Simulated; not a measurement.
# C5H8FNO: results and run times by method

C5H8FNO (SMILES C=C(F)CNC(=C)O) has 16 atoms, and is taken here as neutral and with spin multiplicity 1. A run at the r²SCAN-D4/def2-SVP level (152 basis functions) finished in 3.6 s, on 2 threads of an Intel Xeon at 2.7 GHz.

Neighbour distances include: C–F 1.36 Å, C–O 1.37 Å, C–N 1.38 to 1.45 Å, C–C 1.32 to 1.50 Å. Single points, computed with an electronic-structure code. Each run used 2 threads of an Intel Xeon at 2.7 GHz.

| Method | Basis | Energy (hartree) | HOMO–LUMO gap (eV) | Wall time | Notes |
| --- | --- | --- | --- | --- | --- |
| r²SCAN-D4 | def2-SVP (152 functions) | −424.56981 | 4.36 | 3.6 s | no search from other starts |
| HF | STO-3G (48 functions) | −417.20815 | – | 0.57 s |  |

No ratio is drawn from the two times, since the runs differ in settings.

The r²SCAN-D4/def2-SVP run was launched with `dft run input.yaml --threads 2 --pin off --max-ram 5220MiB --events-out events.jsonl --progress --plain --runs-dir runs`.

Times are wall-clock times, each measured once on a shared host, where other jobs can slow it. The program was a development build of December 2026, and later builds may differ in speed. Unless noted, its times include a search for a lower state from other starts. The results hold for the settings shown, and need not be converged.
